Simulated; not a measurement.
# Timings for FePt2: PBE, PBE0 and more

FePt2 has 3 atoms, and is taken here with a charge of −1 and with spin multiplicity 2. A run at the PBE0-D4/def2-TZVPD level (134 basis functions) needed 2.8 min, on 4 threads of an Arm Neoverse V1.

Neighbour distances: Pt–Pt 2.50 Å, Fe–Pt 2.32 Å. Single points, computed with an electronic-structure code. Settings: def2-TZVPD (134 functions); unrestricted; core potential. Hardware for each run: 4 threads of an Arm Neoverse V1.

| Method | Energy (hartree) | Wall time | Notes |
| --- | --- | --- | --- |
| PBE-D4 | −1502.32567 | 18 s | no search from other starts; started from an earlier run |
| r²SCAN-D4 | −1502.53738 | 1.7 min | no search from other starts; started from an earlier run |
| PBE0-D4 | −1502.19072 | 2.8 min |  |

No ratio to PBE-D4 is drawn for r²SCAN-D4 or PBE0-D4, because of different settings or a start from an earlier run. The highest filled level lies above zero in at least one run, where the extra charge is then held only by the finite basis. ⟨S²⟩ of the unrestricted determinant reaches 3.77, against 0.75 for a pure spin state.

The PBE0-D4 run was launched with `dft run in.yaml --threads 4 --pin off --events-out ev --progress --plain --max-ram 3916MiB`.

Each time is the wall time of a single run on a shared host, where other jobs can slow it. The program was a development build of December 2026, and later builds may differ in speed. Unless noted, its times include a search for a lower state from other starts. The results hold for the settings shown, and need not be converged.
